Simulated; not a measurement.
# SiSbNH6 at 2 levels of theory: results, times and hardware

SiSbNH6 (SMILES N[SiH2][SbH2]) has 9 atoms, and is taken here as neutral and with spin multiplicity 3, which need not be its ground state. A run at the B2GP-PLYP/def2-TZVPP level (207 basis functions) needed 79 s, on 2 threads of an Arm Neoverse V1.

Neighbour distances include: Si–Sb 2.58 Å, Si–N 1.72 Å, Sb–H 1.71 Å, Si–H 1.49 Å. Single points with forces, run with an electronic-structure code. Settings: unrestricted; core potential. Hardware for each run: 2 threads of an Arm Neoverse V1.

| Method | Basis | Energy (hartree) | Dipole (D) | Wall time | Notes |
| --- | --- | --- | --- | --- | --- |
| ωB97X | def2-SVPD (124 functions) | −587.82803 | 1.80 | 64 s | density fitting |
| B2GP-PLYP | def2-TZVPP (207 functions) | −588.06563 | – | 79 s | 10 frozen orbitals; scalar-relativistic |

No ratio is drawn from the two times, since the runs differ in settings.

The B2GP-PLYP/def2-TZVPP run was launched with `dft run in.yaml --threads 2 --pin off --events-out ev --progress --plain --max-ram 4352MiB`.

Times are wall-clock times, each measured once on a host shared with other jobs, which makes it rough. The program was a development build of December 2026, and later builds may differ in speed. Unless noted, its times include a search for a lower state from other starts. Results belong to these settings; their convergence is not shown here.
